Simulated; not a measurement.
# Zr27SiH2O54Cl2: results and run times by method

The system is a slab of composition Zr27SiH2O54Cl2. A run at the HSE06-D3(BJ) level (86 atoms, 1×1×1 k mesh) finished in 19 s, on one NVIDIA H100 GPU and 4 threads of an AMD EPYC 7R13 (Zen 3). Every run below took under a minute.

Cell: 86 atoms, edges of 10.798, 10.798 and 22.847 Å, angles of 90°, 90° and 60°. Single points, run with an electronic-structure code. Settings: a 1×1×1 k mesh; no spin polarisation. Hardware for each run: one NVIDIA H100 GPU and 4 threads of an AMD EPYC 7R13 (Zen 3).
- PBE (plane waves to 420 eV with PAW; also forces): 2.5 s; gap 3.40 eV, largest force 0.640 eV/Å
- PBEsol (plane waves to 420 eV with PAW; also forces): 2.5 s; gap 3.34 eV, largest force 0.778 eV/Å
- r²SCAN (plane waves to 500 eV with PAW; also forces): 5.0 s; gap 3.87 eV, largest force 0.646 eV/Å
- HSE06-D3(BJ) (plane waves to 420 eV with PAW): 19 s; gap 4.87 eV

No ratio to PBE is drawn for r²SCAN or HSE06-D3(BJ), since the runs differ in settings. From PBE to HSE06-D3(BJ) the gap goes from 3.40 to 4.87 eV. The forces show that the atoms are well away from equilibrium.

Each time is the wall time of a single run on a shared host, where other jobs can slow it. Other jobs may have used the GPU too. The program was a development build of December 2026, and later builds may differ in speed. Gaps lie between the cell's highest filled and lowest empty level on the k mesh. The results hold for the settings shown, and need not be converged.
